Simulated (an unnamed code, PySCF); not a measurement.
C6H8Se: results and run times by method

C6H8Se (SMILES C[Se]C1=CC=CC1) has 15 atoms, and is taken here as neutral and with spin multiplicity 1.

Neighbour distances: C–Se 1.91 to 1.96 Å, C–C 1.34 to 1.50 Å, C–H 1.07 to 1.09 Å. Single points, run with the unnamed code. Each run used 2 threads of an Intel Xeon 6975P-C (Granite Rapids).

Method     Basis                     Energy (hartree)  HOMO–LUMO gap (eV)  Wall time  Notes
r²SCAN-D4  def2-SVP (156 functions)  −2634.35320       3.42                2.6 s      no search from other starts
HF         STO-3G (56 functions)     −2602.59626       –                   0.36 s

No ratio is drawn from the two times, since the runs differ in settings.

Another geometry was used too. Neighbour distances: C–Se 1.90 to 1.96 Å, C–C 1.35 to 1.51 Å, C–H 1.09 to 1.11 Å. NMR calculation, run with PySCF 2.14.0 (with in-house routines). Settings: pcSseg-1 (183 functions); density fitting; continuum solvent, cyclohexane; CAM-B3LYP. Result: mean C shielding 74.3 ppm, mean H shielding 27.31 ppm, HOMO–LUMO gap 7.27 eV.

The r²SCAN-D4/def2-SVP run was launched with:
    dft run input.yaml --threads 2 --pin off --max-ram 5220MiB --events-out events.jsonl --progress --plain --runs-dir runs

Times are wall-clock times, each measured once on a shared host, where other jobs can slow it. The times of the unnamed code are those of a development build of December 2026. Unless noted, its times include a search for a lower state from other starts. Results belong to these settings; their convergence is not shown here.
